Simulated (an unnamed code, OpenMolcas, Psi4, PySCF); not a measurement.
SnH2Cl2: results and run times by method

SnH2Cl2 (SMILES [Cl][SnH2][Cl]) has 5 atoms, and is taken here as neutral and with spin multiplicity 1. A run at the CCSD(T)/def2-SVPD level (102 basis functions) finished in 29 s in the unnamed code, on 1 thread of an Arm Neoverse V2.

Neighbour distances: Sn–Cl 2.32 Å, Sn–H 1.70 Å. Single points, run with the unnamed code. Settings: def2-SVPD (102 functions); core potential. Each run used 1 thread of an Arm Neoverse V2.

Method   Energy (hartree)  Correlation energy (hartree)  HOMO–LUMO gap (eV)  Wall time  Notes
PBE      −1135.30345       –                             5.19                7.2 s
revPBE   −1135.56371       –                             5.23                7.2 s
r²SCAN   −1135.71373       –                             5.82                15 s
HF       −1133.31242       –                             13.59               3.6 s
B3LYP    −1135.79257       –                             6.88                9.0 s
HSE06    −1135.37613       –                             6.67                9.6 s
ωB97M-V  −1135.59871       –                             11.46               80 s
B2PLYP   −1135.12873       –                             –                   14 s       14 frozen orbitals
MP2      −1133.71999       −0.40758                      –                   4.2 s      14 frozen orbitals
RPA@PBE  −1133.95842       −0.68406                      –                   13 s       14 frozen orbitals
CCSD(T)  −1133.77109       −0.45868                      –                   29 s       14 frozen orbitals

On like hardware and at like settings, B2PLYP took about 1.9 times as long as PBE, MP2 about 0.58 times and RPA@PBE about 1.7 times. A ratio under one can come from fewer iterations or a quieter host. No ratio to PBE is drawn for CCSD(T), since the runs differ in settings. MP2 gives 89 % of the correlation energy of CCSD(T).

The geometry is the same as above. Single points, computed with Psi4 1.11. Settings: def2-SVPD (102 functions); core potential.

Method      Energy (hartree)  Correlation energy (hartree)  HOMO–LUMO gap (eV)  Dipole (D)  Hardware                                             Notes
PBE         −1135.30345       –                             5.19                2.58        1 thread, Intel Xeon 6975P-C (Granite Rapids)
r²SCAN      −1135.71371       –                             5.82                2.68        1 thread, Intel Xeon 6975P-C (Granite Rapids)
HF          −1133.31242       –                             13.59               2.92        1 thread, Intel Xeon Platinum 8375C (Ice Lake)       also forces
HSE06       −1135.42940       –                             6.64                2.71        1 thread, Intel Xeon Platinum 8259CL (Cascade Lake)
DSD-PBEP86  −1134.56152       –                             –                   –           1 thread, Intel Xeon 6975P-C (Granite Rapids)        14 frozen orbitals; density fitting for correlation
MP2         −1133.71999       −0.40758                      –                   –           1 thread, Intel Xeon Platinum 8375C (Ice Lake)       14 frozen orbitals
MP3         −1133.75568       −0.44326                      –                   –           1 thread, Intel Xeon 6975P-C (Granite Rapids)        14 frozen orbitals
CCSD        −1133.75878       −0.44636                      –                   –           1 thread, Intel Xeon Platinum 8375C (Ice Lake)       14 frozen orbitals

MP2 gives 91 % of the correlation energy of CCSD.

The geometry is the same as above. Single points, run with OpenMolcas 26.06. Settings: def2-SVPD (102 functions); core potential. Each one ran with 1 thread of an Arm Neoverse V2.

Method   Energy (hartree)  Correlation energy (hartree)  HOMO–LUMO gap (eV)  Dipole (D)  Notes
PBE      −1135.30346       –                             5.19                2.58        also forces
r²SCAN   −1135.71365       –                             5.82                2.68        also forces
HF       −1133.31242       –                             13.59               2.92        also forces
PBE0     −1135.39356       –                             7.44                2.72        also forces
B2PLYP   −1135.12874       –                             –                   –           14 frozen orbitals
MP2      −1133.71999       −0.40758                      –                   –           14 frozen orbitals
CCSD(T)  −1133.77109       −0.45868                      –                   –           14 frozen orbitals; Cholesky decomposition

The geometry is the same as above. Single points, run with PySCF 2.14.0. Settings: core potential. Hardware for each run: 1 thread of an Intel Xeon Platinum 8488C (Sapphire Rapids).

Method  Basis                             Energy (hartree)  Correlation energy (hartree)  HOMO–LUMO gap (eV)  Dipole (D)  Notes
SVWN5   def2-SVP (72 functions)           −1132.35271       –                             5.15                2.42        also forces
TPSS    def2-SVP (72 functions)           −1135.63618       –                             5.61                2.49        also forces
HF      def2-SVP (72 functions)           −1133.29697       –                             14.56               2.95        also forces
PBE0    def2-SVP (72 functions)           −1135.37796       –                             7.65                2.65        also forces
MP2     ccECP-aug-cc-pVDZ (84 functions)  −34.39260         −0.39469                      –                   –

The CCSD(T)/def2-SVPD (unnamed code) run was launched with:
    dft run molecule.yaml --threads 1 --pin off --max-ram 3480MiB --events-out events.jsonl --progress --plain --runs-dir runs

Times are wall-clock times, each measured once on a host shared with other jobs, which makes it rough. The times of the unnamed code are those of a development build of December 2026. Unless noted, its times include a search for a lower state from other starts. The results hold for the settings shown, and need not be converged.
